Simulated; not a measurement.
# Timings for CAgBrO: PBE, PBE0 and more

CAgBrO has 4 atoms, and is taken here with a charge of +1 and with spin multiplicity 2. A run at the PBE0-D4/def2-TZVP level (150 basis functions) took 7.5 s, on 4 threads of an Arm Neoverse V2, building on an earlier run.

Neighbour distances: Ag–Br 2.39 Å, Ag–C 2.02 Å, C–O 1.13 Å. Single points, run with an electronic-structure code. Settings: def2-TZVP (150 functions); unrestricted; no search from other starts; core potential; started from an earlier run. Each one ran with 4 threads of an Arm Neoverse V2.

| Method | Energy (hartree) | Wall time |
| --- | --- | --- |
| PBE-D4 | −2833.74704 | 4.7 s |
| r²SCAN-D4 | −2834.21627 | 25 s |
| PBE0-D4 | −2833.80954 | 7.5 s |

No ratio to PBE-D4 is drawn for r²SCAN-D4 or PBE0-D4, because of a start from an earlier run.

The PBE0-D4 run was launched with `dft run in.yaml --threads 4 --pin off --events-out ev --progress --plain --max-ram 3916MiB`.

Times are wall-clock times, each measured once on a host shared with other jobs, which makes it rough. The times of the program are those of a development build of December 2026. The results hold for the settings shown, and need not be converged.
